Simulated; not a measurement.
# Timings for GaSiH5O3: r²SCAN, CCSD(T) and more

GaSiH5O3 (SMILES O[SiH](O)[O][GaH2]) has 10 atoms, and is taken here as neutral and with spin multiplicity 1. A run at the CCSD(T)/def2-SVP level (117 basis functions) needed 8.7 s, on 2 threads of an Intel Xeon 6975P-C (Granite Rapids). Every run below took under ten seconds.

Neighbour distances include: Ga–O 1.79 Å, Si–O 1.65 to 1.66 Å, Ga–H 1.56 Å, Si–H 1.48 Å. Single points, run with an electronic-structure code. Hardware for each run: 2 threads of an Intel Xeon 6975P-C (Granite Rapids).

| Method | Basis | Energy (hartree) | Correlation energy (hartree) | Wall time | Notes |
| --- | --- | --- | --- | --- | --- |
| MP2 | def2-TZVPP (253 functions) | −2441.05391 | −1.06553 | 4.5 s | 17 frozen orbitals |
| CCSD(T) | def2-SVP (117 functions) | −2440.23777 | −0.90615 | 8.7 s | 17 frozen orbitals |

No cost ratio is given, since the runs differ in settings.

Another geometry was used too. Neighbour distances include: Ga–O 1.72 Å, Si–O 1.61 to 1.65 Å, Ga–H 1.55 Å, Si–H 1.45 Å. Single point, computed with an electronic-structure code. Settings: def2-SVP (117 functions); no search from other starts. r²SCAN-D4 took 1.1 s on 2 threads of an Intel Xeon 6975P-C (Granite Rapids). Result: energy −2442.51705 hartree, HOMO–LUMO gap 5.27 eV.

The CCSD(T)/def2-SVP run was launched with `dft run input.yaml --threads 2 --pin off --max-ram 5220MiB --events-out events.jsonl --progress --plain --runs-dir runs`.

Each time is the wall time of a single run on a shared host, where other jobs can slow it. The program was a development build of December 2026, and later builds may differ in speed. Unless noted, its times include a search for a lower state from other starts. Results belong to these settings; their convergence is not shown here.
